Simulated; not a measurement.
How long does CCSDT(Q) take for CoNH2?

CoNH2 has 4 atoms, and is taken here as neutral and with spin multiplicity 5, which need not be its ground state. A run at the CCSDT(Q)/def2-SVP level (55 basis functions) took 42 s, on one NVIDIA H100 GPU and 2 threads of an AMD EPYC 7R13 (Zen 3). Every run below took under a minute.

Neighbour distances: Co–N 1.81 Å, N–H 1.02 Å. Single points, computed with an electronic-structure code. Settings: def2-SVP (55 functions); unrestricted.

Method    Energy (hartree)  Correlation energy (hartree)  Wall time  Hardware                                            Notes
PBE       −1438.11615       –                             18 s       1 thread, AMD EPYC 7R13 (Zen 3)
r²SCAN    −1438.38694       –                             32 s       1 thread, AMD EPYC 7R13 (Zen 3)
HF        −1436.75983       –                             6.0 s      1 thread, AMD EPYC 7R13 (Zen 3)
B3LYP     −1438.46838       –                             11 s       1 thread, AMD EPYC 7R13 (Zen 3)
PBE0      −1438.13726       –                             11 s       1 thread, AMD EPYC 7R13 (Zen 3)
ωB97M-V   −1438.32080       –                             37 s       1 thread, AMD EPYC 7R13 (Zen 3)
B2PLYP    −1438.05663       –                             20 s       1 thread, AMD EPYC 7R13 (Zen 3)                     10 frozen orbitals
RPA@PBE   −1437.26072       −0.58229                      23 s       1 thread, AMD EPYC 7R13 (Zen 3)                     10 frozen orbitals
CCSD(T)   −1437.10959       −0.34975                      56 s       1 thread, AMD EPYC 7R13 (Zen 3)                     10 frozen orbitals
CCSDT(Q)  −1437.11130       −0.35146                      42 s       1 × NVIDIA H100 + 2 threads, AMD EPYC 7R13 (Zen 3)  10 frozen orbitals

No ratio to PBE is drawn for the higher levels, because of different hardware or searches for a lower state. CCSDT(Q) lies 1.71 millihartree below CCSD(T).

The CCSDT(Q) run was launched with:
    dft run in.yaml --threads 2 --pin off --events-out ev --progress --plain --max-ram 24576MiB --backend cuda --devices 0, --max-vram 18GiB

Times are wall-clock times, each measured once on a shared host, where other jobs can slow it. Other jobs may have used the GPU too. The times of the program are those of a development build of December 2026. Unless noted, its times include a search for a lower state from other starts. Results belong to these settings; their convergence is not shown here.
